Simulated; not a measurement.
What PBE and PBE0 cost for Si3Se4

Si3Se4 has 7 atoms, and is taken here as neutral and with spin multiplicity 3, which need not be its ground state. A run at the PBE0-D4/def2-TZVP level (303 basis functions) needed 17 s, on 4 threads of an AMD EPYC 9B45 (Zen 5). Every run below took under a minute.

Neighbour distances: Si–Se 2.08 to 2.56 Å. Single points, computed with an electronic-structure code. Settings: def2-TZVP (303 functions); unrestricted; no search from other starts. Each one ran with 4 threads of an AMD EPYC 9B45 (Zen 5).

Method     Energy (hartree)  Wall time  Notes
PBE-D4     −10473.00709      4.4 s      started from an earlier run
r²SCAN-D4  −10474.73337      12 s       started from an earlier run
PBE0-D4    −10473.36995      17 s

No ratio to PBE-D4 is drawn for r²SCAN-D4 or PBE0-D4, because of different settings or a start from an earlier run.

The PBE0-D4 run was launched with:
    dft run in.yaml --threads 4 --pin off --events-out ev --progress --plain --max-ram 6963MiB

Each time is the wall time of a single run on a host shared with other jobs, which makes it rough. The times of the program are those of a development build of December 2026. The results hold for the settings shown, and need not be converged.
